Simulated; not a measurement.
# CuZn32O32: results and run times by method

The system is a supercell of composition CuZn32O32 with a charge of +1 per cell. A run at the HSE06 level (65 atoms, 1×1×1 shifted k mesh) finished in 18 s, on one NVIDIA GB200 GPU and 8 threads of an Arm Neoverse V2. Every run below took under a minute.

Cell: 65 atoms, edges of 9.097 Å, angles of 90°, 11.58 Å³ per atom. Single point with forces, populations and analysis of states, computed with an electronic-structure code. Settings: plane waves to 420 eV with PAW; a 1×1×1 shifted k mesh; no spin polarisation; symmetry off. HSE06 took 18 s on one NVIDIA GB200 GPU and 8 threads of an Arm Neoverse V2. Result: gap 3.04 eV, largest force 0.180 eV/Å.

Starting cell: 65 atoms, edges of 9.097 Å, angles of 90°, 11.58 Å³ per atom. Its atoms' positions may differ from those above. Relaxation of the atoms, run with an electronic-structure code. Further output: populations. Settings: plane waves to 420 eV with PAW; a 1×1×1 shifted k mesh; no spin polarisation; symmetry off. PBEsol took 6.7 s on one NVIDIA GB200 GPU and 8 threads of an Arm Neoverse V2. Result: gap 1.25 eV.

The HSE06 run was launched with `dft run in.yaml --threads 8 --pin off --max-ram 118750MiB --runs-dir r --events-out ev --progress --plain --backend cuda --devices 0, --max-vram 170GiB`.

Each time is the wall time of a single run on a shared host, where other jobs can slow it. Other jobs may have used the GPU too. The times of the program are those of a development build of December 2026. Gaps lie between the cell's highest filled and lowest empty level on the k mesh. Results belong to these settings; their convergence is not shown here.
